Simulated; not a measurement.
# The cost of calculations on CuSi3HF

CuSi3HF (SMILES [F][Cu-][Si+]=[Si]=[SiH]) has 6 atoms, and is taken here as neutral and with spin multiplicity 2. A run at the r²SCAN-D4/def2-SVP level (104 basis functions) finished in 6.0 s, on 2 threads of an Intel Xeon Platinum 8375C (Ice Lake). Every run below took under a minute.

Neighbour distances: Cu–Si 2.23 Å, Cu–F 1.74 Å, Si–Si 2.20 to 2.22 Å, Si–H 1.52 Å. Single points, computed with an electronic-structure code. Settings: unrestricted. Each run used 2 threads of an Intel Xeon Platinum 8375C (Ice Lake).
- r²SCAN-D4 (def2-SVP, 104 functions; no search from other starts): 6.0 s; energy −2608.62462 hartree
- HF (STO-3G, 51 functions): 54 s; energy −2575.71837 hartree

No cost ratio is given, since the runs differ in settings. ⟨S²⟩ of the unrestricted determinant reaches 3.38, against 0.75 for a pure spin state.

The r²SCAN-D4/def2-SVP run was launched with `dft run input.yaml --threads 2 --pin off --max-ram 4350MiB --events-out events.jsonl --progress --plain --runs-dir runs`.

Each time is the wall time of a single run on a host shared with other jobs, which makes it rough. The program was a development build of December 2026, and later builds may differ in speed. Unless noted, its times include a search for a lower state from other starts. The results hold for the settings shown, and need not be converged.
